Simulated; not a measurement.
# C3H5BO: results and run times by method

C3H5BO (SMILES BC1OC1=C) has 10 atoms, and is taken here as neutral and with spin multiplicity 1. A run at the CCSD(T)/def2-TZVPP level (225 basis functions) took 2.1 min, on 2 threads of an Arm Neoverse V2. Every run below took under five minutes.

Neighbour distances include: C–O 1.32 to 1.50 Å, C–C 1.31 to 1.46 Å, B–C 1.53 Å, C–H 1.08 to 1.09 Å. Single points, run with an electronic-structure code. Each one ran with 2 threads of an Arm Neoverse V2.

| Method | Basis | Energy (hartree) | Correlation energy (hartree) | HOMO–LUMO gap (eV) | Dipole (D) | Wall time | Notes |
| --- | --- | --- | --- | --- | --- | --- | --- |
| LDA | def2-TZVPP (225 functions) | −215.46648 | – | 3.12 | – | 1.3 s |  |
| revPBE-D4 | def2-TZVPP (225 functions) | −217.34402 | – | 3.25 | – | 2.1 s |  |
| B97M-V | def2-TZVPP (225 functions) | −217.37542 | – | 3.73 | – | 11 s |  |
| r²SCAN-D4 | def2-TZVPP (225 functions) | −217.25694 | – | 3.76 | 1.26 | 5.0 s | also forces |
| HSE06-D4 | def2-TZVPP (225 functions) | −217.11288 | – | 4.61 | – | 3.3 s |  |
| PBE0-D4 | def2-TZVPP (225 functions) | −217.12531 | – | 5.39 | – | 3.0 s |  |
| r²SCANh-D4 | def2-TZVPP (225 functions) | −217.24515 | – | 4.56 | – | 5.5 s |  |
| PBE-QIDH | def2-TZVPP (225 functions) | −217.08069 | – | – | – | 6.5 s | 5 frozen orbitals |
| MP2 | def2-QZVPP (435 functions) | −216.91522 | −0.86472 | – | – | 24 s | 5 frozen orbitals |
| RPA@PBE | def2-TZVPP (225 functions) | −217.30662 | −1.31956 | – | – | 6.5 s | 5 frozen orbitals |
| CCSD(T) | def2-TZVPP (225 functions) | −216.91888 | −0.87808 | – | – | 2.1 min | 5 frozen orbitals |

At the same numerical settings on the same kind of machine, PBE-QIDH/def2-TZVPP took about 5.0 times as long as LDA/def2-TZVPP, RPA@PBE/def2-TZVPP about 5.0 times and CCSD(T)/def2-TZVPP about 96 times. No ratio to LDA/def2-TZVPP is drawn for r²SCAN-D4/def2-TZVPP or MP2/def2-QZVPP, since the runs differ in settings.

The CCSD(T)/def2-TZVPP run was launched with `dft run in.yaml --threads 2 --pin off --events-out ev --progress --plain --max-ram 4352MiB`.

Each time is the wall time of a single run on a shared host, where other jobs can slow it. The program was a development build of December 2026, and later builds may differ in speed. Unless noted, its times include a search for a lower state from other starts. Results belong to these settings; their convergence is not shown here.
